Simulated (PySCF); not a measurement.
# The cost of calculations on C5H5F2N2O

C5H5F2N2O (SMILES Cc1cc(OC(F)F)n[n-]1) has 15 atoms, and is taken here with a charge of −1 and with spin multiplicity 1. An NMR calculation at the PBE0/pcSseg-1 level (195 basis functions) finished in 30 s in PySCF, on 1 thread of an Arm Neoverse V1.

Neighbour distances include: C–F 1.38 Å, C–O 1.32 to 1.43 Å, N–N 1.34 Å, C–N 1.33 Å. NMR calculations, computed with PySCF 2.14.0 (with in-house routines). Settings: density fitting. Hardware for each run: 1 thread of an Arm Neoverse V1.
- OLYP (pcSseg-1, 195 functions): 27 s; mean C shielding 80.2 ppm, mean H shielding 27.51 ppm, HOMO–LUMO gap 4.69 eV
- BHandHLYP (IGLO-II, 250 functions; continuum solvent, tetrahydrofuran): 62 s; mean C shielding 79.5 ppm, mean H shielding 28.03 ppm, HOMO–LUMO gap 9.29 eV
- PBE0 (pcSseg-1, 195 functions; also field gradients): 30 s; mean C shielding 79.5 ppm, mean H shielding 27.52 ppm, HOMO–LUMO gap 6.89 eV

No ratio to OLYP/pcSseg-1 is drawn for BHandHLYP/IGLO-II or PBE0/pcSseg-1, since the runs differ in settings.

Each time is the wall time of a single run on a shared host, where other jobs can slow it. Results belong to these settings; their convergence is not shown here.
